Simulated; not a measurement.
# How long does r²SCAN take for CFGaO2?

CFGaO2 has 5 atoms, and is taken here as neutral and with spin multiplicity 1. A run at the r²SCAN-D4/def2-SVP level (88 basis functions) took 5.7 s, on 1 thread of an Intel Xeon at 2.5 GHz (Skylake/Cascade Lake).

Neighbour distances: Ga–F 1.83 Å, C–O 1.14 to 1.15 Å. No bond of normal length joins CO2 and GaF, which come within 2.68 Å. Single points, run with an electronic-structure code. Each one ran with 1 thread of an Intel Xeon at 2.5 GHz (Skylake/Cascade Lake).
- r²SCAN-D4 (def2-SVP, 88 functions; no search from other starts): 5.7 s; energy −2212.72682 hartree, HOMO–LUMO gap 4.90 eV
- HF (STO-3G, 38 functions): 13 s; energy −2183.92839 hartree

No cost ratio is given, since the runs differ in settings. A busy host probably lengthened the run of HF/STO-3G.

The r²SCAN-D4/def2-SVP run was launched with `dft run input.yaml --threads 1 --pin off --max-ram 2610MiB --events-out events.jsonl --progress --plain --runs-dir runs`.

Each time is the wall time of a single run on a shared host, where other jobs can slow it. The program was a development build of December 2026, and later builds may differ in speed. Unless noted, its times include a search for a lower state from other starts. Results belong to these settings; their convergence is not shown here.
